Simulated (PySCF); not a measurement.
# How long does PBE0 take for C2H6BClO2Si?

C2H6BClO2Si (SMILES [SiH3]C1COB(Cl)O1) has 13 atoms, and is taken here as neutral and with spin multiplicity 1. A run at the PBE0/def2-SVP level (136 basis functions) needed 5.5 s in PySCF, on 1 thread of an Arm Neoverse V2. Every run below took under a minute.

Neighbour distances include: B–Cl 1.71 Å, Si–C 1.91 Å, C–O 1.42 to 1.44 Å, B–O 1.35 to 1.36 Å. NMR calculation with field gradients and fields on a grid, computed with PySCF 2.14.0 (with in-house routines). Settings: pcSseg-1 (163 functions); density fitting; continuum solvent, tetrahydrofuran. mPW1PW91 took 21 s on 1 thread of an Arm Neoverse V2. Result: mean C shielding 113.9 ppm, mean H shielding 27.40 ppm, HOMO–LUMO gap 8.46 eV.

The geometry is the same as above. Single point, computed with PySCF 2.14.0 (with in-house routines). Settings: def2-SVP (136 functions); density fitting; continuum solvent, tetrahydrofuran. PBE0 took 5.5 s on 1 thread of an Arm Neoverse V2. Result: energy −1003.95208 hartree, HOMO–LUMO gap 8.51 eV, dipole 3.60 D.

Times are wall-clock times, each measured once on a host shared with other jobs, which makes it rough. The results hold for the settings shown, and need not be converged.
